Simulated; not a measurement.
# What PBE and HSE06 cost for CdS

The system is a periodic cell of composition CdS. A run at the HSE06 level (96 atoms, 1×1×1 shifted k mesh) needed 2.5 min, on one NVIDIA GB300 GPU and 8 threads of an Arm Neoverse V2. Every run below took under ten minutes.

Cell: 96 atoms, space group P6_3mc, edges of 12.371, 14.284 and 13.421 Å, angles of 90°, 24.70 Å³ per atom. Single points with forces, populations and analysis of states, run with an electronic-structure code. Settings: a 1×1×1 shifted k mesh; no spin polarisation; symmetry off.

| Method | Basis | Gap (eV) | Largest force (eV/Å) | Wall time | Hardware |
| --- | --- | --- | --- | --- | --- |
| LDA | PAW, 420 eV | 1.86 | 0.004 | 12 s | 1 × NVIDIA H100 + 2 threads, AMD EPYC 7R13 (Zen 3) |
| PBE | PAW, 420 eV | 2.08 | 0.003 | 22 s | 1 × NVIDIA H100 + 2 threads, AMD EPYC 7R13 (Zen 3) |
| r²SCAN | PAW, 500 eV | 2.50 | 0.004 | 13 s | 1 × NVIDIA GB300 + 8 threads, Arm Neoverse V2 |
| HSE06 | PAW, 420 eV | 3.08 | 0.006 | 2.5 min | 1 × NVIDIA GB300 + 8 threads, Arm Neoverse V2 |
| PBE0 | PAW, 420 eV | 3.76 | 0.006 | 7.0 min | 1 × NVIDIA H100 + 2 threads, AMD EPYC 7R13 (Zen 3) |

No ratio to PBE is drawn for r²SCAN, HSE06 or PBE0, because of different hardware or settings or a GPU on a shared host. From PBE to HSE06 the gap goes from 2.08 to 3.08 eV.

The HSE06 run was launched with `dft run in.yaml --threads 8 --pin off --max-ram 118750MiB --runs-dir r --events-out ev --progress --plain --backend cuda --devices 0,`.

Times are wall-clock times, each measured once on a shared host, where other jobs can slow it. Other jobs may have used the GPU too. The times of the program are those of a development build of December 2026. Gaps are read on the k mesh, which can miss the band edges. Results belong to these settings; their convergence is not shown here.
